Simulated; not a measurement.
What PBE and HSE06 cost for ScSn7O15

The system is a supercell of composition ScSn7O15 with a charge of +1 per cell. A run at the HSE06 level (23 atoms, 1×1×1 shifted k mesh) took 6.8 s, on 8 threads of an AMD EPYC 9R45 (Zen 5), building on an earlier run. Every run below took under ten seconds.

Cell: 23 atoms, edges of 6.827, 6.827 and 6.476 Å, angles of 90°, 13.12 Å³ per atom. Single points with forces, run with an electronic-structure code. Settings: a 1×1×1 shifted k mesh; no spin polarisation. Hardware for each run: 8 threads of an AMD EPYC 9R45 (Zen 5).

Method  Basis                         Gap (eV)  Largest force (eV/Å)  Wall time  Notes
PBE     PAW (an earlier set), 550 eV  2.09      0.008                 1.4 s
r²SCAN  PAW (an earlier set), 500 eV  2.53      0.328                 1.7 s
HSE06   PAW (an earlier set), 420 eV  3.66      0.484                 6.8 s      started from an earlier run; also populations and analysis of states

No ratio to PBE is drawn for r²SCAN or HSE06, since the runs differ in settings.

The HSE06 run was launched with:
    dft run input.yaml --threads 8 --pin off --max-ram 19783MiB --backend cpu --events-out ev --progress --plain --runs-dir out

Each time is the wall time of a single run on a shared host, where other jobs can slow it. The program was a development build of December 2026, and later builds may differ in speed. Gaps lie between the cell's highest filled and lowest empty level on the k mesh. The 1×1×1 mesh is coarse, and a denser one would cost more. The results hold for the settings shown, and need not be converged.
